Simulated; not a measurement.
# How long does r²SCAN take for Ti3O2?

The system is a crystal of composition Ti3O2. A relaxation of cell and atoms at the r²SCAN level (10 atoms, 12×12×12 k mesh) took 9.1 min, on 2 threads of an Intel Xeon at 2.5 GHz (Skylake/Cascade Lake).

Starting cell: 10 atoms, space group R-3c, edges of 5.763 Å, angles of 52.5°, 11.17 Å³ per atom. Relaxations of cell and atoms, computed with an electronic-structure code. Settings: a 12×12×12 k mesh; no spin polarisation. Each one ran with 2 threads of an Intel Xeon at 2.5 GHz (Skylake/Cascade Lake).
- PBE (plane waves to 420 eV with PAW): 10 min; relaxed volume 11.29 Å³/atom, no gap
- PBEsol (plane waves to 420 eV with PAW): 9.2 min; relaxed volume 10.87 Å³/atom, no gap
- r²SCAN (plane waves to 500 eV with PAW): 9.1 min; relaxed volume 11.10 Å³/atom, no gap

No ratio to PBE is drawn for r²SCAN, since the runs differ in settings.

The r²SCAN run was launched with `dft run input.yaml --threads 2 --pin off --max-ram 5120MiB --backend cpu --events-out ev --progress --plain --runs-dir out`.

Times are wall-clock times, each measured once on a shared host, where other jobs can slow it. The program was a development build of December 2026, and later builds may differ in speed. The results hold for the settings shown, and need not be converged.
